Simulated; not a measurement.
# W24PS47: results and run times by method

The system is a supercell of composition W24PS47 with a charge of −1 per cell. A run at the HSE06 level (72 atoms, 1×1×1 shifted k mesh) finished in 18 s, on one NVIDIA H100 GPU and 4 threads of an AMD EPYC 7R13 (Zen 3), building on an earlier run.

Cell: 72 atoms, edges of 10.833, 10.833 and 12.165 Å, angles of 90°, 90° and 120°, 17.17 Å³ per atom. Single points with forces, computed with an electronic-structure code. Settings: no spin polarisation. Hardware for each run: one NVIDIA H100 GPU and 4 threads of an AMD EPYC 7R13 (Zen 3).
- PBE (plane waves to 420 eV with PAW (an earlier set); 2×2×2 shifted mesh; started from an earlier run; also populations and analysis of states): 8.1 s; gap 1.28 eV, largest force 0.053 eV/Å
- r²SCAN (plane waves to 500 eV with PAW (an earlier set); 2×2×2 shifted mesh): 4.0 s; gap 1.39 eV, largest force 0.356 eV/Å
- HSE06 (plane waves to 420 eV with PAW (an earlier set); 1×1×1 shifted mesh; started from an earlier run; also populations and analysis of states): 18 s; gap 2.45 eV, largest force 0.524 eV/Å

No ratio to PBE is drawn for r²SCAN or HSE06, since the runs differ in settings.

Each time is the wall time of a single run on a shared host, where other jobs can slow it. Other jobs may have used the GPU too. The times of the program are those of a development build of December 2026. Gaps lie between the cell's highest filled and lowest empty level on the k mesh. The results hold for the settings shown, and need not be converged.
